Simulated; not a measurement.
# How long does r²SCAN take for C3H4BeO?

C3H4BeO (SMILES [BeH][O]C#CC) has 9 atoms, and is taken here as neutral and with spin multiplicity 1. A run at the r²SCAN-D4/def2-SVP level (85 basis functions) needed 2.3 s, on 1 thread of an Arm Neoverse V1. Every run below took under ten seconds.

Neighbour distances include: C–O 1.27 Å, C–C 1.20 to 1.45 Å, Be–O 1.38 Å, C–H 1.09 Å. Single points, run with an electronic-structure code. Each run used 1 thread of an Arm Neoverse V1.
- r²SCAN-D4 (def2-SVP, 85 functions; no search from other starts): 2.3 s; energy −206.37463 hartree
- HF (STO-3G, 29 functions): 0.26 s; energy −202.80856 hartree

No cost ratio is given, since the runs differ in settings.

The r²SCAN-D4/def2-SVP run was launched with `dft run input.yaml --threads 1 --pin off --max-ram 2610MiB --events-out events.jsonl --progress --plain --runs-dir runs`.

Each time is the wall time of a single run on a host shared with other jobs, which makes it rough. The times of the program are those of a development build of December 2026. Unless noted, its times include a search for a lower state from other starts. Results belong to these settings; their convergence is not shown here.
